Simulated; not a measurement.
# C5H4F2O2: results and run times by method

C5H4F2O2 (SMILES CC1=C(F)OC=C(F)O1) has 13 atoms, and is taken here as neutral and with spin multiplicity 1. A run at the r²SCAN-D4/def2-SVP level (146 basis functions) needed 1.6 s, on 4 threads of an Arm Neoverse V2. Every run below took under ten seconds.

Neighbour distances: C–F 1.33 Å, C–O 1.36 to 1.41 Å, C–C 1.32 to 1.49 Å, C–H 1.07 to 1.09 Å. Single points, run with an electronic-structure code. Each one ran with 4 threads of an Arm Neoverse V2.
- r²SCAN-D4 (def2-SVP, 146 functions; no search from other starts): 1.6 s; energy −542.31603 hartree
- HF (STO-3G, 49 functions): 0.20 s; energy −533.06484 hartree

No ratio is drawn from the two times, since the runs differ in settings.

The r²SCAN-D4/def2-SVP run was launched with `dft run input.yaml --threads 4 --pin off --max-ram 7830MiB --events-out events.jsonl --progress --plain --runs-dir runs`.

Times are wall-clock times, each measured once on a shared host, where other jobs can slow it. The program was a development build of December 2026, and later builds may differ in speed. Unless noted, its times include a search for a lower state from other starts. The results hold for the settings shown, and need not be converged.
